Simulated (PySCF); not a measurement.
# The cost of calculations on C6H14P

C6H14P (SMILES CC1CCC(C)[PH2+]1) has 21 atoms, and is taken here with a charge of +1 and with spin multiplicity 1. An NMR calculation at the PBE0/pcSseg-1 level (196 basis functions) took 59 s in PySCF, on 1 thread of an Arm Neoverse N1. Every run below took under five minutes.

Neighbour distances: C–P 1.83 to 1.84 Å, C–C 1.52 to 1.54 Å, P–H 1.41 Å, C–H 1.10 to 1.11 Å. NMR calculations, computed with PySCF 2.14.0 (with in-house routines). Settings: pcSseg-1 (196 functions); density fitting. Hardware for each run: 1 thread of an Arm Neoverse N1.

| Method | Mean C shielding (ppm) | Mean H shielding (ppm) | HOMO–LUMO gap (eV) | Wall time | Notes |
| --- | --- | --- | --- | --- | --- |
| PBE | 147.4 | 28.60 | 6.79 | 68 s |  |
| PBE0 | 155.3 | 28.78 | 9.34 | 59 s | continuum solvent, dichloromethane; also field gradients |

No cost ratio is given, since the runs differ in settings.

Times are wall-clock times, each measured once on a shared host, where other jobs can slow it. Results belong to these settings; their convergence is not shown here.
